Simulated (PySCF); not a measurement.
# How long does PBE0 take for C8H11N?

C8H11N (SMILES C#CC1C=CCN1CC) has 20 atoms, and is taken here as neutral and with spin multiplicity 1. An NMR calculation at the PBE0/pcSseg-1 level (208 basis functions) took 47 s in PySCF, on 1 thread of an AMD EPYC 7R43 (Zen 3).

Neighbour distances: C–N 1.44 to 1.46 Å, C–C 1.21 to 1.52 Å, C–H 1.07 to 1.12 Å. TDDFT calculation with polarisability, run with PySCF 2.14.0 (with in-house routines). Settings: def2-SVPD (268 functions); density fitting; continuum solvent, methanol. ωB97X-D (6 singlets) took 81 s on 1 thread of an AMD EPYC 7R43 (Zen 3). Result: lowest singlet excitation 5.51 eV, HOMO–LUMO gap 9.98 eV.

The geometry is the same as above. NMR calculation, run with PySCF 2.14.0 (with in-house routines). Settings: pcSseg-1 (208 functions); density fitting; continuum solvent, methanol. PBE0 took 47 s on 1 thread of an AMD EPYC 7R43 (Zen 3). Result: mean C shielding 104.8 ppm, mean H shielding 28.03 ppm, HOMO–LUMO gap 6.35 eV.

Times are wall-clock times, each measured once on a shared host, where other jobs can slow it. The results hold for the settings shown, and need not be converged.
